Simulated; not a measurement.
# Timings for CH6SSn: PBE, PBE0 and more

CH6SSn has 9 atoms, and is taken here with a charge of +1 and with spin multiplicity 2. A run at the PBE0-D4/def2-TZVP level (154 basis functions) needed 3.4 s, on 4 threads of an Intel Xeon Platinum 8259CL (Cascade Lake), building on an earlier run. Every run below took under ten seconds.

Neighbour distances: Sn–S 2.43 Å, C–S 1.83 Å, Sn–H 1.71 to 1.72 Å, C–H 1.10 Å. Single points, computed with an electronic-structure code. Settings: def2-TZVP (154 functions); unrestricted; no search from other starts; core potential; started from an earlier run. Each run used 4 threads of an Intel Xeon Platinum 8259CL (Cascade Lake).
- PBE-D4: 2.1 s; energy −653.67738 hartree
- r²SCAN-D4: 3.9 s; energy −653.93725 hartree
- PBE0-D4: 3.4 s; energy −653.72721 hartree

No ratio to PBE-D4 is drawn for r²SCAN-D4 or PBE0-D4, because of a start from an earlier run.

The PBE0-D4 run was launched with `dft run in.yaml --threads 4 --pin off --events-out ev --progress --plain --max-ram 3916MiB`.

Each time is the wall time of a single run on a shared host, where other jobs can slow it. The program was a development build of December 2026, and later builds may differ in speed. The results hold for the settings shown, and need not be converged.
